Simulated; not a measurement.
# SiH4OCl at 2 levels of theory: results, times and hardware

SiH4OCl has 7 atoms, and is taken here with a charge of −1 and with spin multiplicity 1. A geometry optimisation at the PBE0-D4/def2-TZVPD level (165 basis functions) finished in 4.1 min, on 1 thread of an Arm Neoverse V2. Every run below took under five minutes.

Neighbour distances at the start: Si–Cl 2.27 Å, Si–H 1.55 Å, O–H 0.97 to 1.01 Å. No bond of normal length joins H2O and SiH2Cl, which come within 2.37 Å. Geometry optimisations, computed with an electronic-structure code. Settings: def2-TZVPD (165 functions).

| Method | Energy (hartree) | Wall time | Hardware |
| --- | --- | --- | --- |
| HF | −825.72894 | 94 s | 1 thread, Intel Xeon 6975P-C (Granite Rapids) |
| PBE0-D4 | −827.10040 | 4.1 min | 1 thread, Arm Neoverse V2 |

No cost ratio is given, since the runs differ in hardware.

The PBE0-D4 run was launched with `dft run input.yaml --threads 1 --pin off --max-ram 2560MiB --backend cpu --events-out ev --progress --plain --runs-dir out`.

Times are wall-clock times, each measured once on a shared host, where other jobs can slow it. The times of the program are those of a development build of December 2026. Unless noted, its times include a search for a lower state from other starts. The results hold for the settings shown, and need not be converged.
